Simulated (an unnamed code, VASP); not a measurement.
# CsBBr4 at 2 levels of theory: results, times and hardware

The system is a crystal of composition CsBBr4. A relaxation of cell and atoms at the r²SCAN+rVV10 level (6 atoms, 6×6×4 k mesh) needed 2.9 min in the unnamed code, on 2 threads of an AMD EPYC 7R13 (Zen 3).

Starting cell: 6 atoms, space group C2/m, edges of 5.921, 5.921 and 9.178 Å, angles of 122°, 122° and 46.8°, 31.92 Å³ per atom. Relaxation of cell and atoms, computed with the unnamed code. Settings: plane waves to 500 eV with PAW; a 6×6×4 k mesh; no spin polarisation. r²SCAN+rVV10 took 2.9 min on 2 threads of an AMD EPYC 7R13 (Zen 3). Result: relaxed volume 32.21 Å³/atom, gap 2.53 eV.

The cell is the same as at the start above. Single point with forces and stress, computed with VASP 6.6.1. Settings: plane waves to 500 eV with PAW (B, Br, Cs_sv); a 6×6×4 k mesh; no spin polarisation; PBEsol. Result: gap 2.28 eV, pressure 0.0 GPa, largest force 0.020 eV/Å.

The r²SCAN+rVV10 run was launched with `dft run input.yaml --threads 2 --pin off --max-ram 29491MiB --backend cpu --events-out ev --progress --plain --runs-dir out`.

Times are wall-clock times, each measured once on a shared host, where other jobs can slow it. The unnamed code was a development build of December 2026, and later builds may differ in speed. Gaps are read on the k mesh, which can miss the band edges. The results hold for the settings shown, and need not be converged.
